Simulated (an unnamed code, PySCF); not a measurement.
C2H4O at 10 levels of theory: results, times and hardware

C2H4O has 7 atoms, and is taken here as neutral and with spin multiplicity 1. A run at the CCSD(T)/def2-TZVPP level (149 basis functions) needed 12 s in the unnamed code, on 2 threads of an Intel Xeon Platinum 8259CL (Cascade Lake).

Neighbour distances: C–O 1.30 Å, C–C 1.48 Å, O–H 0.99 Å, C–H 1.09 to 1.11 Å. Single points, run with the unnamed code. Settings: def2-TZVPP (149 functions). Each one ran with 2 threads of an Intel Xeon Platinum 8259CL (Cascade Lake).

Method     Energy (hartree)  Correlation energy (hartree)  HOMO–LUMO gap (eV)  Wall time  Notes
PBE-D4     −153.62381        –                             –                   1.1 s
r²SCAN-D4  −153.71860        –                             –                   1.9 s
B3LYP-D4   −153.81806        –                             –                   1.4 s
PBE0-D4    −153.62955        –                             5.23                1.5 s
ωB97M-V    −153.74473        –                             –                   3.7 s
CCSD(T)    −153.50427        −0.60714                      –                   12 s       3 frozen orbitals

On like hardware and at like settings, r²SCAN-D4 took about 1.7 times as long as PBE-D4, ωB97M-V about 3.2 times and CCSD(T) about 10 times.

Another geometry was used too. Neighbour distances: C–O 1.29 Å, C–C 1.48 Å, O–H 0.99 Å, C–H 1.10 to 1.12 Å. Single points, run with PySCF 2.14.0 (with in-house routines). Settings: ma-def2-TZVP (129 functions); density fitting. Each one ran with 1 thread of an AMD EPYC 7B13 (Zen 3).

Method         Energy (hartree)  HOMO–LUMO gap (eV)  Dipole (D)
PBE-D3(BJ)     −153.62312        2.64                3.11
r²SCAN-D3(BJ)  −153.71678        3.21                3.22
HF             −152.89457        10.91               3.46
PBE0-D3(BJ)    −153.62819        5.21                3.27

No ratio to PBE-D3(BJ) is drawn for r²SCAN-D3(BJ) or PBE0-D3(BJ), because of different settings or a very short run.

The CCSD(T)/def2-TZVPP run was launched with:
    dft run in.yaml --threads 2 --pin off --events-out ev --progress --plain --max-ram 4352MiB

Times are wall-clock times, each measured once on a host shared with other jobs, which makes it rough. The unnamed code was a development build of December 2026, and later builds may differ in speed. Unless noted, its times include a search for a lower state from other starts. Results belong to these settings; their convergence is not shown here.
